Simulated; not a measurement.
LiBSiH4O at 6 levels of theory: results, times and hardware

LiBSiH4O has 8 atoms, and is taken here as neutral and with spin multiplicity 1. A run at the CCSD(T)/def2-TZVPP level (179 basis functions) needed 34 s, on 2 threads of an Arm Neoverse V2.

Neighbour distances include: Si–O 1.75 Å, B–Si 1.92 Å, Li–Si 2.58 Å, Li–O 1.75 Å. Single points, run with an electronic-structure code. Settings: def2-TZVPP (179 functions). Each one ran with 2 threads of an Arm Neoverse V2.

Method     Energy (hartree)  Correlation energy (hartree)  HOMO–LUMO gap (eV)  Wall time  Notes
PBE-D4     −399.19193        –                             –                   1.7 s
r²SCAN-D4  −399.39992        –                             –                   3.5 s
B3LYP-D4   −399.53525        –                             –                   2.3 s
PBE0-D4    −399.22814        –                             2.45                2.3 s
ωB97M-V    −399.41291        –                             –                   8.5 s
CCSD(T)    −398.82481        −0.57726                      –                   34 s       7 frozen orbitals

At the same numerical settings on the same kind of machine, r²SCAN-D4 took about 2.1 times as long as PBE-D4, ωB97M-V about 5.0 times and CCSD(T) about 20 times.

The CCSD(T) run was launched with:
    dft run in.yaml --threads 2 --pin off --events-out ev --progress --plain --max-ram 4352MiB

Each time is the wall time of a single run on a host shared with other jobs, which makes it rough. The times of the program are those of a development build of December 2026. Unless noted, its times include a search for a lower state from other starts. The results hold for the settings shown, and need not be converged.
